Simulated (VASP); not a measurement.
LiH: results and run times by method

The system is a crystal of composition LiH. A run at the r²SCAN level (4 atoms, 8×8×6 k mesh) took 2.5 min in VASP, with 1 MPI rank on an AMD EPYC 7R13 (Zen 3).

Cell: 4 atoms, space group I4/mmm, edges of 2.878, 2.878 and 3.968 Å, angles of 90°, 8.22 Å³ per atom. Single point with forces and stress, run with VASP 6.6.1. Settings: plane waves to 520 eV with PAW (H, Li_sv); an 8×8×6 k mesh; no spin polarisation. r²SCAN took 2.5 min with 1 MPI rank on an AMD EPYC 7R13 (Zen 3). Result: gap 3.35 eV.

The time of r²SCAN includes a first step with PBE, which took 23 s.

Another cell: 4 atoms, space group I4/mmm, edges of 2.878, 2.878 and 3.876 Å, angles of 90°, 8.03 Å³ per atom. Single point with forces and stress, run with VASP 6.6.1. Settings: plane waves to 520 eV with PAW (H, Li_sv); an 8×8×6 k mesh; no spin polarisation. LDA took 7.9 s with 1 MPI rank on an Intel Xeon Platinum 8488C (Sapphire Rapids). Result: gap 2.14 eV.

A busy host probably lengthened the run of LDA.

Each step of the r²SCAN run was launched with:
    mpirun -np 1 vasp_std > vasp.out

Each time is the wall time of a single run on a shared host, where other jobs can slow it. Gaps are read on the k mesh, which can miss the band edges. Results belong to these settings; their convergence is not shown here.
